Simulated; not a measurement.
# What PBE and CCSDT(Q) cost for SiNHO

SiNHO has 4 atoms, and is taken here as neutral and with spin multiplicity 3, which need not be its ground state. A run at the CCSDT(Q)/cc-pVTZ level (108 basis functions) took 2.2 min, on one NVIDIA H100 GPU and 2 threads of an AMD EPYC 7R13 (Zen 3).

Neighbour distances: Si–N 1.78 Å, N–O 1.19 Å, Si–H 1.52 Å. Single points, computed with an electronic-structure code.

| Method | Basis | Energy (hartree) | Correlation energy (hartree) | Dipole (D) | Wall time | Hardware | Notes |
| --- | --- | --- | --- | --- | --- | --- | --- |
| PBE | cc-pVTZ (108 functions) | −419.72820 | – | – | 2.0 s | 1 × NVIDIA H100 + 2 threads, AMD EPYC 7R13 (Zen 3) | unrestricted |
| r²SCAN | cc-pVTZ (108 functions) | −419.91538 | – | 0.90 | 2.0 s | 1 × NVIDIA H100 + 2 threads, AMD EPYC 7R13 (Zen 3) | unrestricted; also forces |
| HF | cc-pVTZ (108 functions) | −418.77210 | – | – | 5.0 s | 1 thread, AMD EPYC 7R13 (Zen 3) | unrestricted |
| B3LYP | cc-pVTZ (108 functions) | −420.02512 | – | – | 1.6 s | 1 × NVIDIA H100 + 2 threads, AMD EPYC 7R13 (Zen 3) | unrestricted |
| BHLYP | cc-pVTZ (108 functions) | −419.93007 | – | – | 1.9 s | 1 × NVIDIA H100 + 2 threads, AMD EPYC 7R13 (Zen 3) | unrestricted |
| PBE0 | cc-pVTZ (108 functions) | −419.73901 | – | 1.09 | 1.8 s | 1 × NVIDIA H100 + 2 threads, AMD EPYC 7R13 (Zen 3) | unrestricted; also forces |
| B2PLYP | cc-pVTZ (108 functions) | −419.79392 | – | – | 6.5 s | 1 × NVIDIA H100 + 2 threads, AMD EPYC 7R13 (Zen 3) | 7 frozen orbitals; unrestricted |
| MP2 | def2-SVP (51 functions) | −418.90105 | −0.39084 | – | 1.2 s | 1 thread, Arm Neoverse V2 | 7 frozen orbitals; unrestricted; density fitting; also forces |
| RPA@PBE | cc-pVTZ (108 functions) | −419.55919 | −0.84156 | – | 6.5 s | 1 × NVIDIA H100 + 2 threads, AMD EPYC 7R13 (Zen 3) | 7 frozen orbitals; unrestricted |
| CCSD(T) | cc-pVTZ (108 functions) | −419.31759 | −0.56160 | – | 5.5 s | 1 × NVIDIA H100 + 2 threads, AMD EPYC 7R13 (Zen 3) | 7 frozen orbitals; restricted open-shell; also forces |
| CCSDT(Q) | cc-pVTZ (108 functions) | −419.32112 | −0.56513 | – | 2.2 min | 1 × NVIDIA H100 + 2 threads, AMD EPYC 7R13 (Zen 3) | 7 frozen orbitals; restricted open-shell |

No ratio to PBE/cc-pVTZ is drawn for the higher levels, because of different hardware or settings or searches for a lower state. ⟨S²⟩ of the unrestricted determinant reaches 2.16, against 2.00 for a pure spin state. CCSDT(Q)/cc-pVTZ lies 3.53 millihartree below CCSD(T)/cc-pVTZ.

The CCSDT(Q)/cc-pVTZ run was launched with `dft run in.yaml --threads 2 --pin off --events-out ev --progress --plain --max-ram 15360MiB --backend cuda --devices 0, --max-vram 18GiB`.

Each time is the wall time of a single run on a host shared with other jobs, which makes it rough. Other jobs may have used the GPU too. The times of the program are those of a development build of December 2026. Unless noted, its times include a search for a lower state from other starts. The results hold for the settings shown, and need not be converged.
